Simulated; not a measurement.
# K7Ta8GaO24: results and run times by method

The system is a supercell of composition K7Ta8GaO24 with a charge of +1 per cell. A run at the HSE06 level (40 atoms, 1×1×1 shifted k mesh) finished in 12 s, on one NVIDIA GB200 GPU and 8 threads of an Arm Neoverse V2. Every run below took under a minute.

Cell: 40 atoms, edges of 7.971 Å, angles of 90°, 12.66 Å³ per atom. Single point with forces, populations and analysis of states, run with an electronic-structure code. Settings: plane waves to 420 eV with PAW; a 1×1×1 shifted k mesh; spin-polarised; symmetry off. HSE06 took 12 s on one NVIDIA GB200 GPU and 8 threads of an Arm Neoverse V2. Result: gap 2.16 eV, largest force 0.215 eV/Å, net moment 1.00 μB.

Starting cell: 40 atoms, edges of 7.971 Å, angles of 90°, 12.66 Å³ per atom. Its atoms' positions may differ from those above. Relaxation of the atoms, computed with an electronic-structure code. Further output: populations. Settings: plane waves to 420 eV with PAW; a 1×1×1 shifted k mesh; spin-polarised; symmetry off. PBEsol took 9.4 s on one NVIDIA GB200 GPU and 8 threads of an Arm Neoverse V2. Result: gap 0.86 eV, net moment 1.00 μB.

The HSE06 run was launched with `dft run in.yaml --threads 8 --pin off --max-ram 118750MiB --runs-dir r --events-out ev --progress --plain --backend cuda --devices 0, --max-vram 170GiB`.

Times are wall-clock times, each measured once on a host shared with other jobs, which makes it rough. Other jobs may have used the GPU too. The program was a development build of December 2026, and later builds may differ in speed. With spin, its times can include a search for a lower state. Gaps lie between the cell's highest filled and lowest empty level on the k mesh. The 1×1×1 mesh is coarse, and a denser one would cost more. The results hold for the settings shown, and need not be converged.
